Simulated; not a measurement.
# Al48PO71 at 3 levels of theory: results, times and hardware

The system is a supercell of composition Al48PO71 with a charge of −1 per cell. A run at the HSE06 level (120 atoms, 1×1×1 shifted k mesh) took 10 min, on 7 threads of an Arm Neoverse V2.

Cell: 120 atoms, edges of 9.548, 9.548 and 13.014 Å, angles of 90°, 90° and 120°, 8.56 Å³ per atom. Single points with forces, populations and analysis of states, computed with an electronic-structure code. Settings: a 1×1×1 shifted k mesh; no spin polarisation; symmetry off.

| Method | Basis | Gap (eV) | Largest force (eV/Å) | Wall time | Hardware |
| --- | --- | --- | --- | --- | --- |
| PBE | PAW, 420 eV | 4.13 | 0.084 | 3.6 s | 1 × NVIDIA H100 + 4 threads, AMD EPYC 7R13 (Zen 3) |
| r²SCAN | PAW, 500 eV | 4.78 | 0.132 | 8.0 s | 1 × NVIDIA H100 + 4 threads, AMD EPYC 7R13 (Zen 3) |
| HSE06 | PAW, 420 eV | 5.50 | 0.124 | 10 min | 7 threads, Arm Neoverse V2 |

No ratio to PBE is drawn for r²SCAN or HSE06, since the runs differ in hardware or settings. The gap is 1.37 eV wider with HSE06 than with PBE.

The r²SCAN run was launched with `dft run in.yaml --threads 4 --pin off --max-ram 42750MiB --runs-dir r --events-out ev --progress --plain --backend cuda --devices 0, --max-vram 37GiB`.

Times are wall-clock times, each measured once on a host shared with other jobs, which makes it rough. Other jobs may have used the GPU too. The times of the program are those of a development build of December 2026. Gaps lie between the cell's highest filled and lowest empty level on the k mesh. The 1×1×1 mesh is coarse, and a denser one would cost more. Results belong to these settings; their convergence is not shown here.
